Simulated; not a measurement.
# Timings for GeHOBr: PBE, CCSD(T) and more

GeHOBr has 4 atoms, and is taken here with a charge of −1 and with spin multiplicity 2. A run at the CCSD(T)/def2-SVPD level (110 basis functions) needed 5.8 min, on 1 thread of an Arm Neoverse V1. Every run below took under ten minutes.

Neighbour distances: Ge–Br 2.38 Å, Ge–O 1.77 Å, O–H 0.96 Å. Single points, computed with an electronic-structure code. Settings: def2-SVPD (110 functions); unrestricted. Hardware for each run: 1 thread of an Arm Neoverse V1.

| Method | Energy (hartree) | Correlation energy (hartree) | Wall time | Notes |
| --- | --- | --- | --- | --- |
| PBE | −4725.68488 | – | 27 s |  |
| SVWN5 | −4719.23864 | – | 13 s |  |
| r²SCAN | −4726.41259 | – | 52 s |  |
| HF | −4722.68384 | – | 13 s |  |
| B3LYP | −4726.53638 | – | 26 s |  |
| CAM-B3LYP | −4726.68506 | – | 30 s |  |
| PBE0 | −4725.82322 | – | 27 s |  |
| MP2 | −4723.33897 | −0.65512 | 11 s | 19 frozen orbitals |
| CCSD(T) | −4723.36074 | −0.67690 | 5.8 min | 19 frozen orbitals |

No ratio to PBE is drawn for the higher levels, because of different settings or searches for a lower state. The highest filled level lies above zero in at least one run, where the extra charge is then held only by the finite basis. MP2 gives 97 % of the correlation energy of CCSD(T).

The CCSD(T) run was launched with `dft run input.yaml --threads 1 --pin off --max-ram 2610MiB --events-out events.jsonl --progress --plain --runs-dir runs`.

Each time is the wall time of a single run on a host shared with other jobs, which makes it rough. The program was a development build of December 2026, and later builds may differ in speed. Unless noted, its times include a search for a lower state from other starts. Results belong to these settings; their convergence is not shown here.
